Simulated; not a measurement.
# PtHgSeF3: results and run times by method

The system is a periodic cell of composition PtHgSeF3. A run at the r²SCAN level (6 atoms, 8×8×4 k mesh) took 67 s, on 1 thread of an Arm Neoverse V1. Every run below took under five minutes.

Cell: 6 atoms, edges of 4.061, 4.061 and 7.311 Å, angles of 90°, 90° and 90.1°, 20.10 Å³ per atom. Single points with forces and stress, computed with an electronic-structure code. Settings: no spin polarisation.

| Method | Basis | k mesh | Gap (eV) | Pressure (GPa) | Largest force (eV/Å) | Wall time | Hardware |
| --- | --- | --- | --- | --- | --- | --- | --- |
| PBE | PAW, 420 eV | 6×6×4 | none | 0.0 | 0.057 | 5.2 s | 4 threads, Arm Neoverse V1 |
| r²SCAN | PAW, 500 eV | 8×8×4 | none | −2.9 | 0.317 | 67 s | 1 thread, Arm Neoverse V1 |

No cost ratio is given, since the runs differ in hardware and settings.

The r²SCAN run was launched with `dft run input.yaml --threads 1 --pin off --max-ram 2560MiB --backend cpu --events-out ev --progress --plain --runs-dir out`.

Each time is the wall time of a single run on a shared host, where other jobs can slow it. The times of the program are those of a development build of December 2026. Results belong to these settings; their convergence is not shown here.
